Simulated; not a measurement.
What HF and r²SCAN cost for C3H7K

C3H7K has 11 atoms, and is taken here as neutral and with spin multiplicity 1. A run at the r²SCAN-D4/def2-SVP level (101 basis functions) finished in 4.5 s, on 2 threads of an AMD EPYC (Zen 3). Every run below took under ten seconds.

Neighbour distances: K–C 3.10 to 3.12 Å, C–C 1.19 Å, K–H 1.80 Å, C–H 1.05 to 1.08 Å. No bond of normal length joins C2H3K and CH4, which come within 2.73 Å. Single points, computed with an electronic-structure code. Each one ran with 2 threads of an AMD EPYC (Zen 3).

Method     Basis                     Energy (hartree)  Wall time  Notes
r²SCAN-D4  def2-SVP (101 functions)  −718.00282        4.5 s      no search from other starts
HF         STO-3G (35 functions)     −709.14745        0.84 s

No cost ratio is given, since the runs differ in settings.

The r²SCAN-D4/def2-SVP run was launched with:
    dft run input.yaml --threads 2 --pin off --max-ram 4350MiB --events-out events.jsonl --progress --plain --runs-dir runs

Each time is the wall time of a single run on a shared host, where other jobs can slow it. The program was a development build of December 2026, and later builds may differ in speed. Unless noted, its times include a search for a lower state from other starts. Results belong to these settings; their convergence is not shown here.
